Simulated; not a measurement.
# C9H16: results and run times by method

C9H16 has 25 atoms, and is taken here with a charge of +1 and with spin multiplicity 2. A run at the B2PLYP/def2-TZVP level (375 basis functions) took 14 s, on one NVIDIA H100 GPU and 2 threads of an AMD EPYC 7R13 (Zen 3), building on an earlier run. Every run below took under a minute.

Neighbour distances: C–C 1.54 to 1.56 Å, C–H 1.11 Å. Single points, computed with an electronic-structure code. Settings: def2-TZVP (375 functions); unrestricted; no search from other starts. Hardware for each run: one NVIDIA H100 GPU and 2 threads of an AMD EPYC 7R13 (Zen 3).

| Method | Energy (hartree) | Wall time | Notes |
| --- | --- | --- | --- |
| PBE-D4 | −351.91532 | 6.5 s | started from an earlier run |
| PBE0-D4 | −351.96023 | 13 s |  |
| B2PLYP | −352.01142 | 14 s | 9 frozen orbitals; started from an earlier run |

No ratio to PBE-D4 is drawn for PBE0-D4 or B2PLYP, because of different settings or a start from an earlier run.

The B2PLYP run was launched with `dft run in.yaml --threads 2 --pin off --events-out ev --progress --plain --max-ram 22528MiB --backend cuda --devices 0, --max-vram 18GiB`.

Times are wall-clock times, each measured once on a shared host, where other jobs can slow it. Other jobs may have used the GPU too. The program was a development build of December 2026, and later builds may differ in speed. The results hold for the settings shown, and need not be converged.
